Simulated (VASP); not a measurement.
Tl3ICl2 at 2 levels of theory: results, times and hardware

The system is a crystal of composition Tl3ICl2. A run at the r²SCAN level (6 atoms, 6×6×4 k mesh) needed 13 min in VASP, with 1 MPI rank on an AMD EPYC (Zen 5).

Cell: 6 atoms, space group P4mm, edges of 4.569, 4.569 and 12.138 Å, angles of 90°, 42.24 Å³ per atom. Single points with forces and stress, run with VASP 6.6.1. Settings: a 6×6×4 k mesh; no spin polarisation.

Method  Basis                      Gap (eV)  Pressure (GPa)  Largest force (eV/Å)  Wall time  Hardware
PBE     PAW (Cl, I, Tl_d), 500 eV  2.52      0.0             0.006                 3.8 min    1 MPI rank, Intel Xeon
r²SCAN  PAW (Cl, I, Tl_d), 550 eV  2.84      −0.7            0.066                 13 min     1 MPI rank, AMD EPYC (Zen 5)

No cost ratio is given, since the runs differ in hardware and settings. The time of r²SCAN includes a first step with PBE, which took 3.6 min.

Each step of the r²SCAN run was launched with:
    mpirun -np 1 vasp_std > vasp.out

Each time is the wall time of a single run on a host shared with other jobs, which makes it rough. Gaps are read on the k mesh, which can miss the band edges. The results hold for the settings shown, and need not be converged.
